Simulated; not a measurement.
# The cost of calculations on CuS

The system is a crystal of composition CuS. A run at the r²SCAN+U level (2 atoms, 6×6×6 k mesh) took 10 s, on 2 threads of an Arm Neoverse V1.

Cell: 2 atoms, space group P-6m2, edges of 3.436, 3.436 and 3.353 Å, angles of 90°, 90° and 120°, 17.14 Å³ per atom. Single points with forces and stress, computed with an electronic-structure code.

| Method | Basis | k mesh | Gap (eV) | Pressure (GPa) | Net moment (μB) | Wall time | Hardware | Notes |
| --- | --- | --- | --- | --- | --- | --- | --- | --- |
| PBE | all-electron LAPW | 9×9×8 | none | −9.1 | – | 18 s | 1 thread, Arm Neoverse V1 | no spin polarisation; also populations |
| r²SCAN+U | PAW, 500 eV | 6×6×6 | none | −9.3 | 0.25 | 10 s | 2 threads, Arm Neoverse V1 | U = 5 eV on Cu; spin-polarised |

No ratio is drawn from the two times, since the runs differ in hardware and settings.

The r²SCAN+U run was launched with `dft run input.yaml --threads 2 --pin off --max-ram 5632MiB --backend cpu --events-out ev --progress --plain --runs-dir out`.

Each time is the wall time of a single run on a host shared with other jobs, which makes it rough. The program was a development build of December 2026, and later builds may differ in speed. With spin, its times can include a search for a lower state. Some runs may not have reached the lowest state. The results hold for the settings shown, and need not be converged.
